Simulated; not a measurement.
Li32MgF32 at 2 levels of theory: results, times and hardware

The system is a supercell of composition Li32MgF32. A run at the HSE06 level (65 atoms, 1×1×1 shifted k mesh) needed 89 s, on 7 threads of an Arm Neoverse V2.

Cell: 65 atoms, edges of 8.015 Å, angles of 90°, 7.92 Å³ per atom. Single point with forces, populations and analysis of states, run with an electronic-structure code. Settings: plane waves to 420 eV with PAW; a 1×1×1 shifted k mesh; no spin polarisation; symmetry off. HSE06 took 89 s on 7 threads of an Arm Neoverse V2. Result: gap 3.46 eV, largest force 0.183 eV/Å.

Starting cell: 65 atoms, edges of 8.015 Å, angles of 90°, 7.92 Å³ per atom. Its atoms' positions may differ from those above. Relaxation of the atoms, run with an electronic-structure code. Further output: populations. Settings: plane waves to 420 eV with PAW; a 1×1×1 shifted k mesh; no spin polarisation; symmetry off. PBEsol took 46 s on 7 threads of an Arm Neoverse V2. Result: gap 2.38 eV.

The HSE06 run was launched with:
    dft run in.yaml --threads 7 --pin off --max-ram 13300MiB --runs-dir r --events-out ev --progress --plain

Times are wall-clock times, each measured once on a host shared with other jobs, which makes it rough. The times of the program are those of a development build of December 2026. Gaps lie between the cell's highest filled and lowest empty level on the k mesh. The 1×1×1 mesh is coarse, and a denser one would cost more. Results belong to these settings; their convergence is not shown here.
